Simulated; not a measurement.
# How long does r²SCAN take for C2OS2?

C2OS2 (SMILES S=C=C=[O+][S-]) has 5 atoms, and is taken here as neutral and with spin multiplicity 1. A run at the r²SCAN-D4/def2-SVP level (78 basis functions) needed 3.9 s, on 1 thread of an Intel Xeon at 2.5 GHz (Skylake/Cascade Lake). Every run below took under ten seconds.

Neighbour distances: S–O 1.66 Å, C–S 1.58 Å, C–O 1.25 Å, C–C 1.25 Å. Single points, run with an electronic-structure code. Hardware for each run: 1 thread of an Intel Xeon at 2.5 GHz (Skylake/Cascade Lake).

| Method | Basis | Energy (hartree) | Wall time | Notes |
| --- | --- | --- | --- | --- |
| r²SCAN-D4 | def2-SVP (78 functions) | −947.15053 | 3.9 s | no search from other starts |
| HF | STO-3G (33 functions) | −934.75669 | 1.3 s |  |

No cost ratio is given, since the runs differ in settings.

The r²SCAN-D4/def2-SVP run was launched with `dft run input.yaml --threads 1 --pin off --max-ram 2610MiB --events-out events.jsonl --progress --plain --runs-dir runs`.

Times are wall-clock times, each measured once on a host shared with other jobs, which makes it rough. The times of the program are those of a development build of December 2026. Unless noted, its times include a search for a lower state from other starts. Results belong to these settings; their convergence is not shown here.
